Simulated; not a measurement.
The cost of calculations on CH5AsO

CH5AsO (SMILES C=O.[AsH3]) has 8 atoms, and is taken here as neutral and with spin multiplicity 1. A run at the CCSD(T)/def2-TZVPPD level (216 basis functions) took 40 s, on 4 threads of an Intel Xeon Platinum 8488C (Sapphire Rapids). Every run below took under a minute.

Neighbour distances: C–O 1.20 Å, As–H 1.52 Å, C–H 1.11 Å. No bond of normal length joins CH2O and AsH3, which come within 3.24 Å. Single points, computed with an electronic-structure code. Each one ran with 4 threads of an Intel Xeon Platinum 8488C (Sapphire Rapids).

Method     Basis                        Energy (hartree)  Correlation energy (hartree)  HOMO–LUMO gap (eV)  Wall time  Notes
BLYP-D4    def2-TZVPPD (216 functions)  −2352.24219       –                             –                   1.1 s
PBE-D4     def2-TZVPPD (216 functions)  −2351.74442       –                             –                   0.95 s
B97M-V     def2-TZVPPD (216 functions)  −2351.78071       –                             –                   3.3 s
r²SCAN-D4  def2-TZVPPD (216 functions)  −2352.14114       –                             –                   1.6 s
HF         STO-3G (33 functions)        −2323.36193       –                             –                   0.10 s
B3LYP-D4   def2-TZVPPD (216 functions)  −2352.27463       –                             –                   1.5 s
PBE0-D4    def2-TZVPPD (216 functions)  −2351.81151       –                             6.18                1.4 s
ωB97M-V    def2-TZVPPD (216 functions)  −2352.03493       –                             –                   3.5 s
B2PLYP     def2-TZVPPD (216 functions)  −2351.75720       –                             –                   2.6 s      11 frozen orbitals
MP2        def2-QZVPPD (389 functions)  −2350.89692       −0.99623                      –                   9.0 s      11 frozen orbitals
CCSD(T)    def2-TZVPPD (216 functions)  −2350.59191       −0.74127                      –                   40 s       11 frozen orbitals

With matching settings and hardware, ωB97M-V/def2-TZVPPD took about 3.3 times as long as BLYP-D4/def2-TZVPPD, B2PLYP/def2-TZVPPD about 2.5 times and CCSD(T)/def2-TZVPPD about 38 times. No ratio to BLYP-D4/def2-TZVPPD is drawn for MP2/def2-QZVPPD, since the runs differ in settings.

The CCSD(T)/def2-TZVPPD run was launched with:
    dft run in.yaml --threads 4 --pin off --events-out ev --progress --plain --max-ram 9574MiB

Each time is the wall time of a single run on a shared host, where other jobs can slow it. The times of the program are those of a development build of December 2026. Unless noted, its times include a search for a lower state from other starts. The results hold for the settings shown, and need not be converged.
